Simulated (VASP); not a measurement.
# Sr2NiO4 at 2 levels of theory: results, times and hardware

The system is a supercell of composition Sr2NiO4. A run at the r²SCAN+U level (7 atoms, 5×3×5 k mesh) took 48 min in VASP, with 1 MPI rank on an AMD EPYC (Zen 3).

Cell: 7 atoms, edges of 3.535, 8.215 and 4.090 Å, angles of 90.6°, 91.7° and 77.8°, 16.58 Å³ per atom. Single points with forces, stress and populations, run with VASP 6.6.1. Settings: spin-polarised.

| Method | Basis | k mesh | Gap (eV) | Pressure (GPa) | Largest force (eV/Å) | Net moment (μB) | Wall time | Hardware | Notes |
| --- | --- | --- | --- | --- | --- | --- | --- | --- | --- |
| PBE+U | PAW (Ni, O, Sr_sv), 520 eV | 5×3×5 shifted | none | 0.7 | 5.548 | 3.33 | 13 min | 1 MPI rank, AMD EPYC (Zen 5) | U = 5.75 eV on Ni |
| r²SCAN+U | PAW (Ni, O, Sr_sv), 580 eV | 5×3×5 | none | −0.6 | 6.109 | 3.46 | 48 min | 1 MPI rank, AMD EPYC (Zen 3) | U = 3.73 eV on Ni; also fields on a grid |

No ratio is drawn from the two times, since the runs differ in hardware and settings. The forces show that the atoms are well away from equilibrium. The time of r²SCAN+U includes a first step with PBE, which took 16 min.

Each step of the r²SCAN+U run was launched with `mpirun -np 1 vasp_std > vasp.out`.

Each time is the wall time of a single run on a host shared with other jobs, which makes it rough. Results belong to these settings; their convergence is not shown here.
